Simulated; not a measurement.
# What PBE and G₀W₀@PBE cost for ZrSe2

The system is a crystal of composition ZrSe2. A run at the G₀W₀@PBE level (3 atoms, 6×6×6 k mesh) took 3.8 min, on one NVIDIA H100 GPU and 2 threads of an AMD EPYC 7R13 (Zen 3). Every run below took under five minutes.

Cell: 3 atoms, space group R-3m, edges of 6.706 Å, angles of 32.9°, 26.33 Å³ per atom. Single points, run with an electronic-structure code. Settings: no spin polarisation.
- PBE (plane waves to 420 eV with PAW; 6×6×6 mesh; also forces, stress and fields on a grid): 2.7 s on 4 threads of an Arm Neoverse N1; gap 0.25 eV, pressure 1.5 GPa, largest force 0.094 eV/Å
- r²SCAN (plane waves to 500 eV with PAW; 8×8×8 mesh; also forces, stress and bands on a path): 8.3 s on 2 threads of an Arm Neoverse V2; gap 0.57 eV, pressure 0.9 GPa, largest force 0.032 eV/Å
- HSE06 (plane waves to 420 eV with PAW; 4×4×4 mesh; also forces, stress and fields on a grid): 36 s on 4 threads of an Arm Neoverse N1; gap 0.89 eV, pressure 0.6 GPa, largest force 0.141 eV/Å
- G₀W₀@HSE06 (plane waves to 420 eV with PAW; 6×6×6 mesh; 433 empty bands; screening to 180 eV; contour deformation): 2.5 min on one NVIDIA H100 GPU and 2 threads of an AMD EPYC 7R13 (Zen 3); gap 1.24 eV
- G₀W₀@PBE (plane waves to 420 eV with PAW; 6×6×6 mesh; 840 empty bands; screening to 260 eV; contour deformation): 3.8 min on one NVIDIA H100 GPU and 2 threads of an AMD EPYC 7R13 (Zen 3); gap 1.04 eV
- G₀W₀@PBE0 (plane waves to 420 eV with PAW; 6×6×6 mesh; 433 empty bands; screening to 180 eV; contour deformation): 2.3 min on one NVIDIA H100 GPU and 2 threads of an AMD EPYC 7R13 (Zen 3); gap 1.43 eV

No ratio to PBE is drawn for the higher levels, since the runs differ in hardware or settings. The 1.24 eV of G₀W₀@HSE06 is a quasiparticle gap; its starting point has 0.89 eV.

The HSE06 run was launched with `dft run input.yaml --threads 4 --pin off --max-ram 3686MiB --backend cpu --events-out ev --progress --plain --runs-dir out`.

Times are wall-clock times, each measured once on a host shared with other jobs, which makes it rough. Other jobs may have used the GPU too. The times of the program are those of a development build of December 2026. Gaps are read on the k mesh, which can miss the band edges. Results belong to these settings; their convergence is not shown here.
